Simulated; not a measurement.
C5H9BO2 at 3 levels of theory: results, times and hardware

C5H9BO2 (SMILES BC1(C=O)CCOC1) has 17 atoms, and is taken here as neutral and with spin multiplicity 1. A run at the CCSD(T)/def2-SVP level (157 basis functions) took 33 s, on 2 threads of an Intel Xeon 6975P-C (Granite Rapids). Every run below took under a minute.

Neighbour distances include: C–O 1.21 to 1.42 Å, C–C 1.51 to 1.60 Å, B–C 1.56 Å, C–H 1.10 to 1.12 Å. Single points, computed with an electronic-structure code. Each one ran with 2 threads of an Intel Xeon 6975P-C (Granite Rapids).

Method   Basis                       Energy (hartree)  Correlation energy (hartree)  Wall time  Notes
MP2      def2-TZVPP (374 functions)  −370.47459        −1.39281                      16 s       8 frozen orbitals
CCSD(T)  def2-SVP (157 functions)    −369.89303        −1.23276                      33 s       8 frozen orbitals

No ratio is drawn from the two times, since the runs differ in settings.

Another geometry was used too. Neighbour distances include: C–O 1.20 to 1.42 Å, C–C 1.51 to 1.55 Å, B–C 1.58 Å, C–H 1.09 to 1.11 Å. Single point, computed with an electronic-structure code. Settings: def2-SVP (157 functions); no search from other starts. r²SCAN-D4 took 2.0 s on 2 threads of an Intel Xeon 6975P-C (Granite Rapids). Result: energy −370.69822 hartree, HOMO–LUMO gap 2.92 eV.

The CCSD(T)/def2-SVP run was launched with:
    dft run input.yaml --threads 2 --pin off --max-ram 5220MiB --events-out events.jsonl --progress --plain --runs-dir runs

Times are wall-clock times, each measured once on a shared host, where other jobs can slow it. The times of the program are those of a development build of December 2026. Unless noted, its times include a search for a lower state from other starts. Results belong to these settings; their convergence is not shown here.
